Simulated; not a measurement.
# C9H14BrN at 4 levels of theory: results, times and hardware

C9H14BrN has 25 atoms, and is taken here with a charge of −1 and with spin multiplicity 2. A run at the PBE0-D4/def2-TZVP level (442 basis functions) finished in 66 s, on 4 threads of an Arm Neoverse V1. Every run below took under ten minutes.

Neighbour distances: C–N 1.37 to 1.47 Å, C–C 1.37 to 1.53 Å, C–H 1.09 to 1.11 Å. No bond of normal length joins C9H14N and Br, which come within 2.49 Å. Single points, run with an electronic-structure code. Settings: def2-TZVP (442 functions); unrestricted; no search from other starts. Each run used 4 threads of an Arm Neoverse V1.

| Method | Energy (hartree) | Wall time | Notes |
| --- | --- | --- | --- |
| PBE-D4 | −2979.54053 | 25 s | started from an earlier run |
| PBE0-D4 | −2979.67465 | 66 s |  |
| r²SCAN0-D4 | −2980.15100 | 87 s | started from an earlier run |

No ratio to PBE-D4 is drawn for PBE0-D4 or r²SCAN0-D4, because of different settings or a start from an earlier run. The highest filled level lies above zero in at least one run, where the extra charge is then held only by the finite basis.

The starting geometry is the same as above. Geometry optimisation, computed with an electronic-structure code. Settings: def2-SVP (242 functions); unrestricted; no search from other starts. r²SCAN-D4 took 5.5 min on 4 threads of an Arm Neoverse V1. Result: energy −2979.48567 hartree.

The highest filled level lies above zero in at least one run, where the extra charge is then held only by the finite basis.

The PBE0-D4/def2-TZVP run was launched with `dft run in.yaml --threads 4 --pin off --events-out ev --progress --plain --max-ram 6963MiB`.

Times are wall-clock times, each measured once on a shared host, where other jobs can slow it. The times of the program are those of a development build of December 2026. The results hold for the settings shown, and need not be converged.
